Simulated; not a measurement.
The cost of calculations on AlSiNH2F2

AlSiNH2F2 (SMILES [F][AlH-]([F])[N+]#[SiH]) has 7 atoms, and is taken here as neutral and with spin multiplicity 1. A run at the r²SCAN-D4/def2-SVP level (88 basis functions) took 6.3 s, on 1 thread of an Intel Xeon at 2.5 GHz (Skylake/Cascade Lake). Every run below took under ten seconds.

Neighbour distances include: Al–F 1.67 Å, Si–N 1.57 Å, Al–N 2.10 Å, Si–H 1.45 Å. Single points, computed with an electronic-structure code. Each run used 1 thread of an Intel Xeon at 2.5 GHz (Skylake/Cascade Lake).

Method     Basis                    Energy (hartree)  Wall time  Notes
r²SCAN-D4  def2-SVP (88 functions)  −787.07409        6.3 s      no search from other starts
HF         STO-3G (35 functions)    −775.51871        1.7 s

No cost ratio is given, since the runs differ in settings.

The r²SCAN-D4/def2-SVP run was launched with:
    dft run input.yaml --threads 1 --pin off --max-ram 2610MiB --events-out events.jsonl --progress --plain --runs-dir runs

Times are wall-clock times, each measured once on a host shared with other jobs, which makes it rough. The program was a development build of December 2026, and later builds may differ in speed. Unless noted, its times include a search for a lower state from other starts. The results hold for the settings shown, and need not be converged.
